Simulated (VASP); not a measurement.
LaRh3O at 2 levels of theory: results, times and hardware

The system is a crystal of composition LaRh3O. A relaxation of cell and atoms at the r²SCAN level (5 atoms, 4×4×4 k mesh) finished in 5.9 min in VASP, with 1 MPI rank on an Intel Xeon. Every run below took under ten minutes.

Starting cell: 5 atoms, space group Pm-3m, edges of 4.328 Å, angles of 90°, 16.22 Å³ per atom. Relaxation of cell and atoms, run with VASP 6.6.1. Settings: plane waves to 660 eV with PAW (La, O, Rh_pv); a 4×4×4 k mesh; no spin polarisation. r²SCAN took 5.9 min with 1 MPI rank on an Intel Xeon. Result: relaxed volume 15.70 Å³/atom, no gap.

The time of r²SCAN includes a first relaxation with PBE, which took 71 s.

Another cell: 5 atoms, space group Pm-3m, edges of 4.239 Å, angles of 90°, 15.23 Å³ per atom. Single point, computed with VASP 6.6.1. Settings: plane waves to 600 eV with PAW (La, O, Rh_pv); an 8×8×8 k mesh; no spin polarisation. PBE took 2.7 min with 1 MPI rank on an AMD EPYC (Zen 5). Result: no gap, pressure 7.5 GPa.

Each step of the r²SCAN run was launched with:
    mpirun -np 1 vasp_std > vasp.out

Each time is the wall time of a single run on a shared host, where other jobs can slow it. Results belong to these settings; their convergence is not shown here.
